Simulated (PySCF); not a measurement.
How long does MP2 take for NbN2H4OF?

NbN2H4OF (SMILES [NH]=[Nb]([NH2])([OH])[F]) has 9 atoms, and is taken here as neutral and with spin multiplicity 1. A run at the MP2/3-21G level (80 basis functions) took 25 s in PySCF, on 1 thread of an Intel Xeon at 2.5 GHz (Skylake/Cascade Lake). Every run below took under five minutes.

Neighbour distances include: Nb–F 1.89 Å, Nb–O 1.90 Å, Nb–N 1.74 to 1.97 Å, O–H 0.96 Å. Single points, run with PySCF 2.14.0. Each one ran with 1 thread of an Intel Xeon at 2.5 GHz (Skylake/Cascade Lake).

Method  Basis                     Energy (hartree)  Correlation energy (hartree)  HOMO–LUMO gap (eV)  Dipole (D)  Wall time  Notes
HF      def2-SVP (107 functions)  −341.82248        –                             13.31               2.75        45 s       core potential; also forces
PBE0    def2-SVP (107 functions)  −343.60473        –                             7.17                2.68        1.8 min    core potential; also forces
B2PLYP  def2-SVP (107 functions)  −343.54980        –                             –                   –           67 s       4 frozen orbitals; core potential
MP2     3-21G (80 functions)      −4020.49829       −0.72871                      –                   –           25 s       18 frozen orbitals; also forces

No ratio to HF/def2-SVP is drawn for PBE0/def2-SVP, B2PLYP/def2-SVP or MP2/3-21G, because of different settings or possibly different loads on the hosts.

The MP2/3-21G run was launched with:
    OMP_NUM_THREADS=1 python input.py

Times are wall-clock times, each measured once on a host shared with other jobs, which makes it rough. Results belong to these settings; their convergence is not shown here.
